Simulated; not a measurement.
Timings for CH4B2Si: PBE, CCSD(T) and more

CH4B2Si has 8 atoms, and is taken here as neutral and with spin multiplicity 1. A run at the CCSD(T)/def2-TZVPP level (191 basis functions) finished in 21 s, on 2 threads of an Intel Xeon Platinum 8488C (Sapphire Rapids).

Neighbour distances include: Si–C 1.80 Å, B–Si 1.97 to 2.17 Å, B–C 1.41 Å, B–B 1.68 Å. Single points, computed with an electronic-structure code. Settings: def2-TZVPP (191 functions). Hardware for each run: 2 threads of an Intel Xeon Platinum 8488C (Sapphire Rapids).

Method     Energy (hartree)  Correlation energy (hartree)  HOMO–LUMO gap (eV)  Wall time  Notes
PBE-D4     −379.38972        –                             –                   1.4 s
r²SCAN-D4  −379.58369        –                             –                   2.3 s
B3LYP-D4   −379.70722        –                             –                   1.8 s
PBE0-D4    −379.42973        –                             5.76                1.8 s
ωB97M-V    −379.60025        –                             –                   4.8 s
CCSD(T)    −378.98650        −0.54717                      –                   21 s       8 frozen orbitals

On like hardware and at like settings, r²SCAN-D4 took about 1.6 times as long as PBE-D4, ωB97M-V about 3.4 times and CCSD(T) about 15 times.

The CCSD(T) run was launched with:
    dft run in.yaml --threads 2 --pin off --events-out ev --progress --plain --max-ram 4352MiB

Each time is the wall time of a single run on a host shared with other jobs, which makes it rough. The times of the program are those of a development build of December 2026. Unless noted, its times include a search for a lower state from other starts. The results hold for the settings shown, and need not be converged.
